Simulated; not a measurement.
# The cost of calculations on C2Cl3F3

C2Cl3F3 has 8 atoms, and is taken here with a charge of +1 and with spin multiplicity 2. A run at the CCSD(T)/def2-TZVPP level (281 basis functions) needed 41 s, on one NVIDIA H100 GPU and 2 threads of an AMD EPYC 7R13 (Zen 3).

Neighbour distances: C–Cl 1.75 to 1.76 Å, C–F 1.33 to 1.34 Å, C–C 1.56 Å. Single points, computed with an electronic-structure code. Settings: unrestricted. Hardware for each run: one NVIDIA H100 GPU and 2 threads of an AMD EPYC 7R13 (Zen 3).

| Method | Basis | Energy (hartree) | Correlation energy (hartree) | Wall time | Notes |
| --- | --- | --- | --- | --- | --- |
| PBE-D4 | def2-TZVPP (281 functions) | −1755.22073 | – | 9.6 s |  |
| r²SCAN-D4 | def2-TZVPP (281 functions) | −1755.87964 | – | 12 s |  |
| B3LYP-D4 | def2-TZVPP (281 functions) | −1756.16457 | – | 18 s |  |
| PBE0-D4 | def2-TZVPP (281 functions) | −1755.30016 | – | 8.5 s |  |
| ωB97M-V | def2-TZVPP (281 functions) | −1755.94945 | – | 20 s |  |
| B2PLYP | def2-TZVPP (281 functions) | −1755.49430 | – | 21 s | 20 frozen orbitals |
| MP2 | def2-QZVPP (495 functions) | −1754.09850 | −1.74479 | 20 s | 20 frozen orbitals |
| CCSD(T) | def2-TZVPP (281 functions) | −1754.02098 | −1.72182 | 41 s | 20 frozen orbitals |

No ratio to PBE-D4/def2-TZVPP is drawn for the higher levels, because of different settings or searches for a lower state. A busy host probably lengthened the run of B3LYP-D4/def2-TZVPP.

The CCSD(T)/def2-TZVPP run was launched with `dft run in.yaml --threads 2 --pin off --events-out ev --progress --plain --max-ram 32768MiB --backend cuda --devices 0, --max-vram 18GiB`.

Times are wall-clock times, each measured once on a shared host, where other jobs can slow it. Other jobs may have used the GPU too. The times of the program are those of a development build of December 2026. Unless noted, its times include a search for a lower state from other starts. Results belong to these settings; their convergence is not shown here.
